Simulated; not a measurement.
# What HF and r²SCAN cost for C4Li

C4Li (SMILES [Li][C]#CC#[C]) has 5 atoms, and is taken here as neutral and with spin multiplicity 2. A run at the r²SCAN-D4/def2-SVP level (65 basis functions) finished in 3.6 s, on 1 thread of an AMD EPYC 7R43 (Zen 3). Every run below took under ten seconds.

Neighbour distances: C–C 1.22 to 1.37 Å, Li–C 1.86 Å. Single points, computed with an electronic-structure code. Settings: unrestricted. Each run used 1 thread of an AMD EPYC 7R43 (Zen 3).

| Method | Basis | Energy (hartree) | Wall time | Notes |
| --- | --- | --- | --- | --- |
| r²SCAN-D4 | def2-SVP (65 functions) | −159.49351 | 3.6 s | no search from other starts |
| HF | STO-3G (25 functions) | −156.71398 | 0.59 s |  |

No ratio is drawn from the two times, since the runs differ in settings. ⟨S²⟩ of the unrestricted determinant reaches 2.02, against 0.75 for a pure spin state.

The r²SCAN-D4/def2-SVP run was launched with `dft run input.yaml --threads 1 --pin off --max-ram 2610MiB --events-out events.jsonl --progress --plain --runs-dir runs`.

Times are wall-clock times, each measured once on a shared host, where other jobs can slow it. The times of the program are those of a development build of December 2026. Unless noted, its times include a search for a lower state from other starts. The results hold for the settings shown, and need not be converged.
